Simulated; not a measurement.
How long does CCSD(T) take for C6H16Si4?

C6H16Si4 has 26 atoms, and is taken here as neutral and with spin multiplicity 1. A run at the CCSD(T)/def2-TZVP level (430 basis functions) needed 35 s, on one NVIDIA H100 GPU and 2 threads of an AMD EPYC 7R13 (Zen 3), building on an earlier run. Every run below took under a minute.

Neighbour distances: Si–C 1.90 Å, Si–H 1.51 Å, C–H 1.11 Å. Single points, computed with an electronic-structure code. Settings: no search from other starts. Each run used one NVIDIA H100 GPU and 2 threads of an AMD EPYC 7R13 (Zen 3).

Method     Basis                      Energy (hartree)  Correlation energy (hartree)  HOMO–LUMO gap (eV)  Wall time  Notes
PBE-D4     def2-TZVP (430 functions)  −1395.59131       –                             6.05                13 s       density fitting; started from an earlier run
r²SCAN-D4  def2-TZVP (430 functions)  −1396.26208       –                             6.75                15 s       density fitting; started from an earlier run
HF         6-31G (138 functions)      −1392.04320       –                             14.77               15 s
B3LYP-D4   6-31G (138 functions)      −1396.23804       –                             8.52                15 s
PBE0-D4    def2-TZVP (430 functions)  −1395.75378       –                             8.05                14 s       density fitting; started from an earlier run; also forces
ωB97M-V    def2-TZVP (430 functions)  −1396.29256       –                             11.68               14 s       density fitting; started from an earlier run
PBE-QIDH   def2-SVPD (344 functions)  −1394.63828       –                             –                   22 s       26 frozen orbitals; also forces
RPA@PBE    def2-TZVP (430 functions)  −1394.88450       −2.50327                      –                   17 s       26 frozen orbitals; started from an earlier run
CCSD(T)    def2-TZVP (430 functions)  −1394.14178       −1.64271                      –                   35 s       26 frozen orbitals; started from an earlier run

No ratio to PBE-D4/def2-TZVP is drawn for the higher levels, because of different settings or a start from an earlier run. A busy host probably lengthened these runs.

The CCSD(T)/def2-TZVP run was launched with:
    dft run in.yaml --threads 2 --pin off --events-out ev --progress --plain --max-ram 32768MiB --backend cuda --devices 0, --max-vram 18GiB

Each time is the wall time of a single run on a host shared with other jobs, which makes it rough. Other jobs may have used the GPU too. The times of the program are those of a development build of December 2026. The results hold for the settings shown, and need not be converged.
